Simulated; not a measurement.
The cost of calculations on C2H4O3

C2H4O3 (SMILES CO.O=C=O) has 9 atoms, and is taken here as neutral and with spin multiplicity 1. A geometry optimisation at the B3LYP-D4/def2-TZVPP level (211 basis functions) needed 62 s, on 4 threads of an Intel Xeon Platinum 8259CL (Cascade Lake). Every run below took under five minutes.

Neighbour distances at the start: C–O 1.18 to 1.41 Å, O–H 0.97 Å, C–H 1.11 to 1.12 Å. No bond of normal length joins CH4O and CO2, which come within 2.65 Å. Geometry optimisations, computed with an electronic-structure code.

Method     Basis                       Energy (hartree)  Dipole (D)  Wall time  Hardware
PBE-D4     def2-SVP (90 functions)     −303.75578        1.99        3.8 s      4 threads, Arm Neoverse V1
r²SCAN-D4  def2-TZVPP (211 functions)  −304.29210        2.07        78 s       4 threads, Intel Xeon Platinum 8259CL (Cascade Lake)
HF         6-31G* (83 functions)       −302.67509        2.28        11 s       4 threads, Arm Neoverse V1
B3LYP-D4   def2-TZVPP (211 functions)  −304.45859        2.09        62 s       4 threads, Intel Xeon Platinum 8259CL (Cascade Lake)
PBE0-D4    def2-TZVPP (211 functions)  −304.11420        2.04        38 s       4 threads, Intel Xeon Platinum 8488C (Sapphire Rapids)

No ratio to PBE-D4/def2-SVP is drawn for r²SCAN-D4/def2-TZVPP, B3LYP-D4/def2-TZVPP or PBE0-D4/def2-TZVPP, since the runs differ in hardware and settings.

The B3LYP-D4/def2-TZVPP run was launched with:
    dft run input.yaml --threads 4 --pin off --max-ram 10240MiB --backend cpu --events-out ev --progress --plain --runs-dir out

Each time is the wall time of a single run on a shared host, where other jobs can slow it. The times of the program are those of a development build of December 2026. Unless noted, its times include a search for a lower state from other starts. Results belong to these settings; their convergence is not shown here.
